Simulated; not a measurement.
# C4H7BN2 at 2 levels of theory: results, times and hardware

C4H7BN2 (SMILES NC1=CBC=C1N) has 14 atoms, and is taken here as neutral and with spin multiplicity 1. A run at the r²SCAN-D4/def2-SVP level (133 basis functions) needed 1.3 s, on 2 threads of an Intel Xeon 6975P-C (Granite Rapids).

Neighbour distances include: C–N 1.37 to 1.38 Å, C–C 1.35 to 1.50 Å, B–C 1.55 Å, N–H 1.01 Å. Single points, run with an electronic-structure code. Hardware for each run: 2 threads of an Intel Xeon 6975P-C (Granite Rapids).
- r²SCAN-D4 (def2-SVP, 133 functions; no search from other starts): 1.3 s; energy −290.57402 hartree, HOMO–LUMO gap 1.92 eV
- HF (STO-3G, 42 functions): 0.18 s; energy −285.47071 hartree

No cost ratio is given, since the runs differ in settings.

The r²SCAN-D4/def2-SVP run was launched with `dft run input.yaml --threads 2 --pin off --max-ram 5220MiB --events-out events.jsonl --progress --plain --runs-dir runs`.

Times are wall-clock times, each measured once on a host shared with other jobs, which makes it rough. The times of the program are those of a development build of December 2026. Unless noted, its times include a search for a lower state from other starts. The results hold for the settings shown, and need not be converged.
